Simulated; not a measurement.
The cost of calculations on GeSi2H7F

GeSi2H7F (SMILES [F][GeH2][SiH2][SiH3]) has 11 atoms, and is taken here as neutral and with spin multiplicity 1. A run at the CCSD(T)/def2-TZVPP level (261 basis functions) finished in 55 s, on 4 threads of an AMD EPYC 9R45 (Zen 5). Every run below took under a minute.

Neighbour distances include: Ge–Si 2.39 Å, Ge–F 1.75 Å, Si–Si 2.34 Å, Ge–H 1.54 Å. Single points, computed with an electronic-structure code. Each run used 4 threads of an AMD EPYC 9R45 (Zen 5).

Method     Basis                       Energy (hartree)  Correlation energy (hartree)  HOMO–LUMO gap (eV)  Dipole (D)  Wall time  Notes
PBE-D4     def2-TZVPP (261 functions)  −2759.41607       –                             5.38                1.93        1.1 s      also forces
r²SCAN-D4  def2-TZVPP (261 functions)  −2760.02878       –                             5.89                2.02        1.6 s      also forces
B3LYP-D4   def2-TZVPP (261 functions)  −2760.24397       –                             6.94                2.11        2.0 s      also forces
PBE0-D4    def2-TZVPP (261 functions)  −2759.53310       –                             7.32                –           1.4 s
ωB97X-V    def2-TZVPP (261 functions)  −2759.81931       –                             11.54               –           2.9 s
B2PLYP     def2-TZVPP (261 functions)  −2759.46058       –                             –                   –           2.1 s      20 frozen orbitals
MP2        def2-QZVPP (496 functions)  −2757.97974       −1.06950                      –                   –           8.5 s      20 frozen orbitals
CCSD(T)    def2-TZVPP (261 functions)  −2757.68681       −0.84159                      –                   –           55 s       20 frozen orbitals

At the same numerical settings on the same kind of machine, r²SCAN-D4/def2-TZVPP took about 1.5 times as long as PBE-D4/def2-TZVPP, and B3LYP-D4/def2-TZVPP about 1.9 times. No ratio to PBE-D4/def2-TZVPP is drawn for the other higher levels, since the runs differ in settings.

The CCSD(T)/def2-TZVPP run was launched with:
    dft run in.yaml --threads 4 --pin off --events-out ev --progress --plain --max-ram 10444MiB

Each time is the wall time of a single run on a shared host, where other jobs can slow it. The program was a development build of December 2026, and later builds may differ in speed. Unless noted, its times include a search for a lower state from other starts. The results hold for the settings shown, and need not be converged.
